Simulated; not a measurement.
# Timings for COPd: PBE, CCSDT(Q) and more

COPd has 3 atoms, and is taken here as neutral and with spin multiplicity 1. A run at the CCSDT(Q)/def2-TZVPP level (118 basis functions) needed 91 s, on one NVIDIA H100 GPU and 2 threads of an AMD EPYC 7R13 (Zen 3). Every run below took under five minutes.

Neighbour distances: Pd–C 1.83 Å, C–O 1.14 Å. Single points, run with an electronic-structure code. Settings: def2-TZVPP (118 functions); core potential.

| Method | Energy (hartree) | Correlation energy (hartree) | HOMO–LUMO gap (eV) | Wall time | Hardware | Notes |
| --- | --- | --- | --- | --- | --- | --- |
| PBE | −241.21006 | – | 2.48 | 1.6 s | 1 × NVIDIA H100 + 2 threads, AMD EPYC 7R13 (Zen 3) |  |
| r²SCAN | −241.29173 | – | – | 1.5 s | 1 × NVIDIA H100 + 2 threads, AMD EPYC 7R13 (Zen 3) |  |
| HF | −239.82854 | – | – | 3.0 s | 1 thread, AMD EPYC 7R13 (Zen 3) | unrestricted |
| B3LYP | −241.34979 | – | – | 1.4 s | 1 × NVIDIA H100 + 2 threads, AMD EPYC 7R13 (Zen 3) |  |
| PBE0 | −241.16542 | – | 4.57 | 1.2 s | 1 × NVIDIA H100 + 2 threads, AMD EPYC 7R13 (Zen 3) |  |
| ωB97M-V | −241.19713 | – | 8.30 | 1.9 s | 1 × NVIDIA H100 + 2 threads, AMD EPYC 7R13 (Zen 3) |  |
| B2PLYP | −241.05548 | – | – | 1.7 s | 1 × NVIDIA H100 + 2 threads, AMD EPYC 7R13 (Zen 3) | 6 frozen orbitals |
| RPA@PBE | −240.84989 | −1.07185 | – | 1.6 s | 1 × NVIDIA H100 + 2 threads, AMD EPYC 7R13 (Zen 3) | 6 frozen orbitals |
| CCSD(T) | −240.59678 | −0.76824 | – | 1.7 s | 1 × NVIDIA H100 + 2 threads, AMD EPYC 7R13 (Zen 3) | 6 frozen orbitals |
| CCSDT(Q) | −240.59716 | −0.76862 | – | 91 s | 1 × NVIDIA H100 + 2 threads, AMD EPYC 7R13 (Zen 3) | 6 frozen orbitals |

No ratio to PBE is drawn for the higher levels, because of a GPU on a shared host. CCSDT(Q) lies 0.38 millihartree below CCSD(T).

Neighbour distances at the start: Pd–C 1.83 Å, C–O 1.14 Å. Geometry optimisations, run with an electronic-structure code. Settings: def2-TZVPP (118 functions); core potential. Each one ran with 2 threads of an Intel Xeon Platinum 8488C (Sapphire Rapids).

| Method | Energy (hartree) | Dipole (D) | Wall time | Notes |
| --- | --- | --- | --- | --- |
| PBE-D4 | −241.21299 | 2.79 | 4.2 s |  |
| r²SCAN-D4 | −241.29265 | 2.92 | 7.3 s |  |
| B3LYP-D4 | −241.35361 | 2.61 | 6.8 s |  |
| B2PLYP | −241.14350 | – | 18 s | 2 frozen orbitals |

No ratio to PBE-D4 is drawn for r²SCAN-D4, B3LYP-D4 or B2PLYP, because of possibly different numbers of steps.

The CCSDT(Q) run was launched with `dft run in.yaml --threads 2 --pin off --events-out ev --progress --plain --max-ram 16896MiB --backend cuda --devices 0, --max-vram 18GiB`.

Times are wall-clock times, each measured once on a host shared with other jobs, which makes it rough. Other jobs may have used the GPU too. The program was a development build of December 2026, and later builds may differ in speed. Unless noted, its times include a search for a lower state from other starts. The results hold for the settings shown, and need not be converged.
